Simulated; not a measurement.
# What HF and r²SCAN cost for CH6AlClSi2

CH6AlClSi2 has 11 atoms, and is taken here as neutral and with spin multiplicity 1. A run at the r²SCAN-D4/def2-SVP level (116 basis functions) finished in 2.9 s, on 2 threads of an Arm Neoverse V1. Every run below took under ten seconds.

Neighbour distances include: Al–Cl 2.04 Å, Al–Si 2.45 to 2.54 Å, Si–C 1.89 to 1.97 Å, Si–H 1.48 to 1.49 Å. Single points, computed with an electronic-structure code. Hardware for each run: 2 threads of an Arm Neoverse V1.

| Method | Basis | Energy (hartree) | Wall time | Notes |
| --- | --- | --- | --- | --- |
| r²SCAN-D4 | def2-SVP (116 functions) | −1322.76098 | 2.9 s | no search from other starts |
| HF | STO-3G (47 functions) | −1305.73845 | 0.26 s |  |

No cost ratio is given, since the runs differ in settings.

The r²SCAN-D4/def2-SVP run was launched with `dft run input.yaml --threads 2 --pin off --max-ram 4350MiB --events-out events.jsonl --progress --plain --runs-dir runs`.

Times are wall-clock times, each measured once on a shared host, where other jobs can slow it. The program was a development build of December 2026, and later builds may differ in speed. Unless noted, its times include a search for a lower state from other starts. Results belong to these settings; their convergence is not shown here.
